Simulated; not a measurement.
# B3H4Cl at 6 levels of theory: results, times and hardware

B3H4Cl (SMILES BB(B)Cl) has 8 atoms, and is taken here as neutral and with spin multiplicity 1. A run at the CCSD(T)/def2-TZVPP level (191 basis functions) finished in 53 s, on 2 threads of an Arm Neoverse V1. Every run below took under a minute.

Neighbour distances: B–Cl 1.78 Å, B–B 1.65 Å, B–H 1.20 Å. Single points, run with an electronic-structure code. Settings: def2-TZVPP (191 functions). Each one ran with 2 threads of an Arm Neoverse V1.
- PBE-D4: 2.2 s; energy −536.82068 hartree
- r²SCAN-D4: 4.6 s; energy −537.05802 hartree
- B3LYP-D4: 3.3 s; energy −537.18979 hartree
- PBE0-D4: 3.9 s; energy −536.88251 hartree, HOMO–LUMO gap 5.14 eV
- ωB97M-V: 9.0 s; energy −537.07206 hartree
- CCSD(T) (8 frozen orbitals): 53 s; energy −536.44038 hartree, correlation energy −0.55255 hartree

On like hardware and at like settings, r²SCAN-D4 took about 2.1 times as long as PBE-D4, ωB97M-V about 4.2 times and CCSD(T) about 25 times.

The CCSD(T) run was launched with `dft run in.yaml --threads 2 --pin off --events-out ev --progress --plain --max-ram 4352MiB`.

Times are wall-clock times, each measured once on a host shared with other jobs, which makes it rough. The program was a development build of December 2026, and later builds may differ in speed. Unless noted, its times include a search for a lower state from other starts. The results hold for the settings shown, and need not be converged.
